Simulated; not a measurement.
# C9H12MoO3: results and run times by method

C9H12MoO3 has 25 atoms, and is taken here as neutral and with spin multiplicity 1. A run at the RPA@PBE/def2-SVP level (259 basis functions) finished in 63 s, on 4 threads of an Intel Xeon at 2.5 GHz, building on an earlier run. Every run below took under five minutes.

Neighbour distances: Mo–C 1.99 to 2.47 Å, C–O 1.17 Å, C–C 1.39 Å, C–H 1.10 Å. Single points, computed with an electronic-structure code. Settings: no search from other starts; core potential. Each run used 4 threads of an Intel Xeon at 2.5 GHz.
- PBE-D4 (def2-SVP, 259 functions; started from an earlier run): 30 s; energy −643.04014 hartree, HOMO–LUMO gap 3.27 eV
- r²SCAN-D4 (def2-TZVP, 484 functions; started from an earlier run): 2.0 min; energy −644.07064 hartree, HOMO–LUMO gap 3.48 eV
- PBE0-D4 (def2-SVP, 259 functions; started from an earlier run): 45 s; energy −642.99521 hartree, HOMO–LUMO gap 4.99 eV
- ωB97M-V (def2-mTZVP, 312 functions; also forces): 2.8 min; energy −643.95997 hartree, dipole 3.76 D
- MP2 (def2-SVP, 259 functions; 12 frozen orbitals; started from an earlier run): 64 s; energy −641.67080 hartree, correlation energy −2.28235 hartree
- RPA@PBE (def2-SVP, 259 functions; 12 frozen orbitals; started from an earlier run): 63 s; energy −642.61740 hartree, correlation energy −3.36839 hartree

No ratio to PBE-D4/def2-SVP is drawn for the higher levels, because of different settings or a start from an earlier run.

The RPA@PBE/def2-SVP run was launched with `dft run in.yaml --threads 4 --pin off --events-out ev --progress --plain --max-ram 9574MiB`.

Each time is the wall time of a single run on a shared host, where other jobs can slow it. The times of the program are those of a development build of December 2026. The results hold for the settings shown, and need not be converged.
